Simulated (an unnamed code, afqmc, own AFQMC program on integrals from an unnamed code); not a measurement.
# The cost of calculations on CH3BN

CH3BN has 6 atoms, and is taken here as neutral and with spin multiplicity 2. A run at the CCSD(T)/def2-QZVPP level (261 basis functions) finished in 23 s in the unnamed code, on one NVIDIA H100 GPU and 1 thread of an AMD EPYC 7R13 (Zen 3).

Neighbour distances: C–N 1.16 Å, C–H 1.29 Å, B–H 1.19 to 1.34 Å. The geometry need not be a minimum. Single points, run with the unnamed code.

| Method | Basis | Energy (hartree) | Correlation energy (hartree) | Wall time | Hardware | Notes |
| --- | --- | --- | --- | --- | --- | --- |
| PBE | cc-pVDZ (57 functions) | −119.16939 | – | 1.8 s | 1 thread, AMD EPYC 7R13 (Zen 3) | unrestricted |
| r²SCAN | cc-pVDZ (57 functions) | −119.25844 | – | 2.1 s | 1 thread, AMD EPYC 7R13 (Zen 3) | unrestricted |
| HF | cc-pVDZ (57 functions) | −118.59181 | – | 0.46 s | 1 thread, AMD EPYC 7R13 (Zen 3) | unrestricted |
| B3LYP | cc-pVDZ (57 functions) | −119.34042 | – | 1.2 s | 1 thread, AMD EPYC 7R13 (Zen 3) | unrestricted |
| PBE0 | cc-pVDZ (57 functions) | −119.17780 | – | 1.3 s | 1 thread, AMD EPYC 7R13 (Zen 3) | unrestricted |
| ωB97M-V | cc-pVDZ (57 functions) | −119.27206 | – | 4.0 s | 1 thread, AMD EPYC 7R13 (Zen 3) | unrestricted |
| B2PLYP | cc-pVDZ (57 functions) | −119.20741 | – | 1.4 s | 1 thread, AMD EPYC 7R13 (Zen 3) | 3 frozen orbitals; unrestricted |
| RPA@PBE | cc-pVDZ (57 functions) | −119.17310 | −0.61283 | 2.9 s | 1 thread, AMD EPYC 7R13 (Zen 3) | 3 frozen orbitals; unrestricted |
| SC-NEVPT2(3,3) | cc-pVDZ (57 functions) | −118.95342 | – | 2.4 s | 1 thread, AMD EPYC 7R13 (Zen 3) | frozen core; restricted open-shell |
| CCSD(T) | cc-pVDZ (57 functions) | −118.99609 | −0.40428 | 6.0 s | 1 thread, AMD EPYC 7R13 (Zen 3) | 3 frozen orbitals; unrestricted |
| CCSD(T) | def2-QZVPP (261 functions) | −119.13917 | −0.50630 | 23 s | 1 × NVIDIA H100 + 1 thread, AMD EPYC 7R13 (Zen 3) | 3 frozen orbitals; unrestricted |
| CCSDT(Q) | cc-pVDZ (57 functions) | −118.99920 | −0.40739 | 25 s | 1 × NVIDIA H100 + 1 thread, AMD EPYC 7R13 (Zen 3) | 3 frozen orbitals; unrestricted |

No ratio to PBE/cc-pVDZ is drawn for the higher levels, because of different hardware or settings or searches for a lower state. ⟨S²⟩ of the unrestricted determinant reaches 0.98, against 0.75 for a pure spin state. CCSDT(Q)/cc-pVDZ lies 3.11 millihartree below CCSD(T)/cc-pVDZ.

The geometry is the same as above. Single point, computed with afqmc (an in-house AFQMC program). Settings: cc-pVDZ (57 functions); unrestricted; 15 correlated electrons; integrals made beforehand. AFQMC/CISD (phaseless, with the CISD trial state; statistical error 0.33 millihartree) result: energy −118.99852 hartree.

The CCSD(T)/def2-QZVPP run was launched with `dft run in.yaml --threads 1 --pin off --events-out ev --progress --plain --max-ram 16896MiB --backend cuda --devices 0, --max-vram 18GiB`.

Each time is the wall time of a single run on a host shared with other jobs, which makes it rough. Other jobs may have used the GPU too. The unnamed code was a development build of December 2026, and later builds may differ in speed. Unless noted, its times include a search for a lower state from other starts. Results belong to these settings; their convergence is not shown here.
